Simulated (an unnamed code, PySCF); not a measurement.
# How long does CCSD(T) take for BCl4?

BCl4 has 5 atoms, and is taken here with a charge of −1 and with spin multiplicity 1. A run at the CCSD(T)/def2-TZVPD level (221 basis functions) took 84 s in the unnamed code, on 4 threads of an Arm Neoverse V2, building on an earlier run. Every run below took under five minutes.

Neighbour distances: B–Cl 1.88 Å. Single points, run with the unnamed code. Settings: no search from other starts. Each run used 4 threads of an Arm Neoverse V2.

| Method | Basis | Energy (hartree) | Correlation energy (hartree) | HOMO–LUMO gap (eV) | Wall time | Notes |
| --- | --- | --- | --- | --- | --- | --- |
| PBE-D4 | def2-TZVPD (221 functions) | −1865.19381 | – | 5.34 | 2.2 s | started from an earlier run |
| B97M-V | def2-TZVPD (221 functions) | −1865.50990 | – | 5.85 | 9.0 s | started from an earlier run |
| r²SCAN-D4 | def2-TZVPD (221 functions) | −1865.84163 | – | 6.21 | 5.5 s | started from an earlier run; also forces |
| HF | 6-31G (61 functions) | −1862.76259 | – | 17.13 | 0.25 s |  |
| HSE06-D4 | def2-TZVPD (221 functions) | −1865.31141 | – | 6.48 | 3.9 s | started from an earlier run |
| PBE0-D4 | def2-TZVPD (221 functions) | −1865.34427 | – | 7.12 | 4.0 s | started from an earlier run |
| ωB97M-V | def2-TZVPD (221 functions) | −1865.88352 | – | 9.71 | 10 s | started from an earlier run |
| B2PLYP | def2-TZVPD (221 functions) | −1865.42970 | – | – | 6.0 s | 21 frozen orbitals; started from an earlier run |
| RPA@PBE | def2-TZVPD (221 functions) | −1864.33301 | −1.41567 | – | 4.9 s | 21 frozen orbitals; started from an earlier run |
| CCSD(T) | def2-TZVPD (221 functions) | −1863.95061 | −0.97689 | – | 84 s | 21 frozen orbitals; started from an earlier run |

No ratio to PBE-D4/def2-TZVPD is drawn for the higher levels, because of different settings or a start from an earlier run.

Another geometry was used too. Neighbour distances: B–Cl 1.86 Å. NMR calculations, run with PySCF 2.14.0 (with in-house routines). Settings: pcSseg-2 (208 functions); density fitting. Each one ran with 1 thread of an Arm Neoverse V2.

| Method | HOMO–LUMO gap (eV) |
| --- | --- |
| KT3 | 7.05 |
| ωB97X-D | 13.27 |

Neighbour distances: B–Cl 1.86 Å. Single points, computed with the unnamed code. Each one ran with 4 threads of an Arm Neoverse V1.

| Method | Basis | Energy (hartree) | Correlation energy (hartree) | Wall time | Notes |
| --- | --- | --- | --- | --- | --- |
| PBE-D4 | def2-TZVPPD (241 functions) | −1865.19367 | – | 2.0 s |  |
| MP2 | def2-QZVPPD (379 functions) | −1863.99578 | −0.97248 | 13 s | 21 frozen orbitals |

No ratio is drawn from the two times, since the runs differ in settings.

The CCSD(T)/def2-TZVPD run was launched with `dft run in.yaml --threads 4 --pin off --events-out ev --progress --plain --max-ram 3916MiB`.

Times are wall-clock times, each measured once on a shared host, where other jobs can slow it. The times of the unnamed code are those of a development build of December 2026. Unless noted, its times include a search for a lower state from other starts. Results belong to these settings; their convergence is not shown here.
